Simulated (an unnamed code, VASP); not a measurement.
What PBE and r²SCAN cost for AgO

The system is a crystal of composition AgO. A relaxation of cell and atoms at the r²SCAN level (2 atoms, 9×9×9 k mesh) took 1.9 min in VASP, with 1 MPI rank on an AMD EPYC (Zen 5).

Starting cell: 2 atoms, space group Pm-3m, edges of 2.770 Å, angles of 90°, 10.63 Å³ per atom. Relaxation of cell and atoms, run with VASP 6.6.1. Settings: plane waves to 660 eV with PAW (Ag, O); a 9×9×9 k mesh; no spin polarisation. r²SCAN took 1.9 min with 1 MPI rank on an AMD EPYC (Zen 5). Result: relaxed volume 11.57 Å³/atom, no gap.

The time of r²SCAN includes a first relaxation with PBE, which took 27 s.

Starting cell: 2 atoms, space group Pm-3m, edges of 3.116 Å, angles of 90°, 15.12 Å³ per atom. Relaxation of cell and atoms, run with the unnamed code. Settings: plane waves to 420 eV with PAW; a 5×5×5 k mesh; no spin polarisation; PBE. Result: relaxed volume 12.07 Å³/atom, no gap.

Each step of the r²SCAN run was launched with:
    mpirun -np 1 vasp_std > vasp.out

Each time is the wall time of a single run on a host shared with other jobs, which makes it rough. The results hold for the settings shown, and need not be converged.
